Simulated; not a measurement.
# C4H7Li: results and run times by method

C4H7Li has 12 atoms, and is taken here as neutral and with spin multiplicity 1. A run at the r²SCAN-D4/def2-SVP level (100 basis functions) took 2.0 s, on 2 threads of an Arm Neoverse V2. Every run below took under ten seconds.

Neighbour distances: C–C 1.33 to 1.53 Å, Li–C 1.89 to 2.55 Å, C–H 1.09 to 1.11 Å. Single points, computed with an electronic-structure code. Hardware for each run: 2 threads of an Arm Neoverse V2.

| Method | Basis | Energy (hartree) | Wall time | Notes |
| --- | --- | --- | --- | --- |
| r²SCAN-D4 | def2-SVP (100 functions) | −163.87319 | 2.0 s | no search from other starts |
| HF | STO-3G (32 functions) | −160.95537 | 0.60 s |  |

No cost ratio is given, since the runs differ in settings.

The r²SCAN-D4/def2-SVP run was launched with `dft run input.yaml --threads 2 --pin off --max-ram 4350MiB --events-out events.jsonl --progress --plain --runs-dir runs`.

Each time is the wall time of a single run on a shared host, where other jobs can slow it. The times of the program are those of a development build of December 2026. Unless noted, its times include a search for a lower state from other starts. The results hold for the settings shown, and need not be converged.
